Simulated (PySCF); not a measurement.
The cost of calculations on C4H7

C4H7 (SMILES [CH]=CCC) has 11 atoms, and is taken here as neutral and with spin multiplicity 2. A run at the PBE0-D3(BJ)/cc-pVTZ level (218 basis functions) needed 18 s in PySCF, on 1 thread of an Arm Neoverse V1.

Neighbour distances: C–C 1.31 to 1.52 Å, C–H 1.09 to 1.11 Å. Single points, computed with PySCF 2.14.0 (with in-house routines). Settings: unrestricted; density fitting. Each one ran with 1 thread of an Arm Neoverse V1.

Method         Basis                      Energy (hartree)  Dipole (D)  Wall time
BLYP-D3(BJ)    def2-TZVP (166 functions)  −156.51874        0.79        14 s
r²SCAN-D3(BJ)  def2-TZVP (166 functions)  −156.49160        0.76        36 s
PBE0-D3(BJ)    def2-TZVP (166 functions)  −156.39640        0.75        11 s
PBE0-D3(BJ)    cc-pVTZ (218 functions)    −156.39419        0.72        18 s

At the same numerical settings on the same kind of machine, PBE0-D3(BJ)/def2-TZVP took about 0.79 times as long as BLYP-D3(BJ)/def2-TZVP. A ratio under one can come from fewer iterations or a quieter host. No ratio to BLYP-D3(BJ)/def2-TZVP is drawn for r²SCAN-D3(BJ)/def2-TZVP or PBE0-D3(BJ)/cc-pVTZ, since the runs differ in settings.

Each time is the wall time of a single run on a host shared with other jobs, which makes it rough. Results belong to these settings; their convergence is not shown here.
